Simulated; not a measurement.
# Timings for C2HZn: PBE, CCSD(T) and more

C2HZn (SMILES C#[C][Zn]) has 4 atoms, and is taken here as neutral and with spin multiplicity 2. A run at the CCSD(T)/def2-TZVPP level (140 basis functions) needed 58 s, on 2 threads of an Arm Neoverse V2. Every run below took under a minute.

Neighbour distances: Zn–C 1.93 Å, C–C 1.21 Å, C–H 1.07 Å. Single points, run with an electronic-structure code. Settings: def2-TZVPP (140 functions); unrestricted. Hardware for each run: 2 threads of an Arm Neoverse V2.
- PBE-D4: 2.4 s; energy −1855.75859 hartree
- r²SCAN-D4: 6.5 s; energy −1856.06319 hartree
- B3LYP-D4: 3.4 s; energy −1856.18454 hartree
- PBE0-D4: 3.2 s; energy −1855.77970 hartree
- ωB97M-V: 11 s; energy −1856.00032 hartree
- CCSD(T) (11 frozen orbitals): 58 s; energy −1854.83356 hartree, correlation energy −0.77078 hartree

No ratio to PBE-D4 is drawn for the higher levels, because of different settings or searches for a lower state.

The CCSD(T) run was launched with `dft run in.yaml --threads 2 --pin off --events-out ev --progress --plain --max-ram 4352MiB`.

Each time is the wall time of a single run on a host shared with other jobs, which makes it rough. The program was a development build of December 2026, and later builds may differ in speed. Unless noted, its times include a search for a lower state from other starts. The results hold for the settings shown, and need not be converged.
